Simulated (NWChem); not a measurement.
C3HOS at 3 levels of theory: results, times and hardware

C3HOS (SMILES C#CC(=O)[S-]) has 6 atoms, and is taken here with a charge of −1 and with spin multiplicity 1. A run at the B3LYP/6-31G* level (81 basis functions) took 25 s in NWChem, on 1 thread of an Intel Xeon 6975P-C (Granite Rapids).

Neighbour distances: C–S 1.70 Å, C–O 1.23 Å, C–C 1.20 to 1.45 Å, C–H 1.05 Å. Single points with forces, run with NWChem 7.3.0. Each run used 1 thread of an Intel Xeon 6975P-C (Granite Rapids).

Method  Basis                  Energy (hartree)  HOMO–LUMO gap (eV)  Wall time  Notes
BLYP    def2-TZVP              −588.36936        –                   86 s
HF      3-21G (51 functions)   −583.50662        10.96               2.7 s
B3LYP   6-31G* (81 functions)  −588.30378        4.17                25 s       Cartesian functions

No ratio to BLYP/def2-TZVP is drawn for B3LYP/6-31G*, since the runs differ in settings.

The B3LYP/6-31G* run was launched with:
    nwchem mol.nw > mol.out

Times are wall-clock times, each measured once on a host shared with other jobs, which makes it rough. Results belong to these settings; their convergence is not shown here.
